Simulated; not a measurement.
The cost of calculations on C2H9GeInSZn

C2H9GeInSZn (SMILES C[S][InH][Zn][CH2][GeH3]) has 15 atoms, and is taken here as neutral and with spin multiplicity 1. A run at the CCSD(T)/def2-TZVPP level (392 basis functions) finished in 52 s, on one NVIDIA H100 GPU and 2 threads of an AMD EPYC 7R13 (Zen 3).

Neighbour distances include: Zn–In 2.59 Å, In–S 2.40 Å, Ge–C 1.95 Å, Zn–C 1.96 Å. Single points, computed with an electronic-structure code. Settings: core potential. Each run used one NVIDIA H100 GPU and 2 threads of an AMD EPYC 7R13 (Zen 3).

Method     Basis                       Energy (hartree)  Correlation energy (hartree)  HOMO–LUMO gap (eV)  Dipole (D)  Wall time  Notes
LDA        def2-TZVPP (392 functions)  −4517.89557       –                             2.67                –           22 s
revPBE-D4  def2-TZVPP (392 functions)  −4526.12833       –                             2.80                –           27 s
B97M-V     def2-TZVPP (392 functions)  −4525.58465       –                             2.95                –           24 s
r²SCAN-D4  def2-TZVPP (392 functions)  −4526.39519       –                             3.08                2.73        19 s       also forces
HSE06-D4   def2-TZVPP (392 functions)  −4525.66594       –                             3.64                –           26 s
LC-ωPBE    def2-TZVPP (392 functions)  −4525.78430       –                             8.61                –           22 s
PBE0-D4    def2-TZVPP (392 functions)  −4525.68194       –                             4.38                –           23 s
PBE-QIDH   def2-TZVPP (392 functions)  −4524.79530       –                             –                   –           22 s       29 frozen orbitals
MP2        def2-QZVPP (725 functions)  −4523.16712       −2.12137                      –                   –           23 s       29 frozen orbitals
CCSD(T)    def2-TZVPP (392 functions)  −4522.59944       −1.65280                      –                   –           52 s       29 frozen orbitals

No ratio to LDA/def2-TZVPP is drawn for the higher levels, because of different settings or a GPU on a shared host.

The CCSD(T)/def2-TZVPP run was launched with:
    dft run in.yaml --threads 2 --pin off --events-out ev --progress --plain --max-ram 32768MiB --backend cuda --devices 0, --max-vram 18GiB

Times are wall-clock times, each measured once on a shared host, where other jobs can slow it. Other jobs may have used the GPU too. The times of the program are those of a development build of December 2026. Unless noted, its times include a search for a lower state from other starts. The results hold for the settings shown, and need not be converged.
